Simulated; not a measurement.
# Timings for TaNH6O2ClF: PBE and PBE0

TaNH6O2ClF has 12 atoms, and is taken here as neutral and with spin multiplicity 1. A geometry optimisation at the PBE0-D4/def2-SVP level (136 basis functions) took 1.8 min, on 4 threads of an Intel Xeon Platinum 8259CL (Cascade Lake). Every run below took under five minutes.

Neighbour distances at the start include: Ta–Cl 2.37 Å, Ta–F 1.89 Å, Ta–O 1.87 to 1.88 Å, Ta–N 2.09 Å. No bond of normal length joins TaNH4O2ClF and H2, which come within 2.27 Å. Geometry optimisation, run with an electronic-structure code. Settings: def2-SVP (136 functions); core potential. PBE0-D4 took 1.8 min on 4 threads of an Intel Xeon Platinum 8259CL (Cascade Lake). Result: energy −825.25621 hartree, dipole 4.02 D.

Neighbour distances at the start include: Ta–Cl 2.45 Å, Ta–F 1.91 Å, Ta–O 1.89 to 1.91 Å, Ta–N 1.99 Å. No bond of normal length joins TaNH4O2ClF and H2, which come within 2.57 Å. Geometry optimisation, run with an electronic-structure code. Settings: def2-SVP (136 functions); core potential. PBE-D4 took 54 s on 4 threads of an Arm Neoverse V2. Result: energy −825.27620 hartree, dipole 3.80 D.

The PBE0-D4 run was launched with `dft run input.yaml --threads 4 --pin off --max-ram 5120MiB --backend cpu --events-out ev --progress --plain --runs-dir out`.

Each time is the wall time of a single run on a host shared with other jobs, which makes it rough. The program was a development build of December 2026, and later builds may differ in speed. Unless noted, its times include a search for a lower state from other starts. The results hold for the settings shown, and need not be converged.
